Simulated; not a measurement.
# How long does r²SCAN take for CH6B2FN?

CH6B2FN (SMILES BBC(N)F) has 11 atoms, and is taken here as neutral and with spin multiplicity 1. A geometry optimisation at the r²SCAN-D4/def2-SVP level (100 basis functions) finished in 40 s, on 2 threads of an AMD EPYC 9R45 (Zen 5).

Neighbour distances at the start include: C–F 1.40 Å, C–N 1.50 Å, B–C 1.57 Å, B–B 1.59 Å. Geometry optimisations, computed with an electronic-structure code. Settings: def2-SVP (100 functions).
- PBE-D4: 39 s on 2 threads of an AMD EPYC 7B13 (Zen 3); energy −245.53241 hartree, dipole 4.86 D
- r²SCAN-D4: 40 s on 2 threads of an AMD EPYC 9R45 (Zen 5); energy −245.70764 hartree, dipole 4.24 D

No ratio is drawn from the two times, since the runs differ in hardware and settings.

The r²SCAN-D4 run was launched with `dft run input.yaml --threads 2 --pin off --max-ram 3072MiB --backend cpu --events-out ev --progress --plain --runs-dir out`.

Times are wall-clock times, each measured once on a shared host, where other jobs can slow it. The program was a development build of December 2026, and later builds may differ in speed. Unless noted, its times include a search for a lower state from other starts. The results hold for the settings shown, and need not be converged.
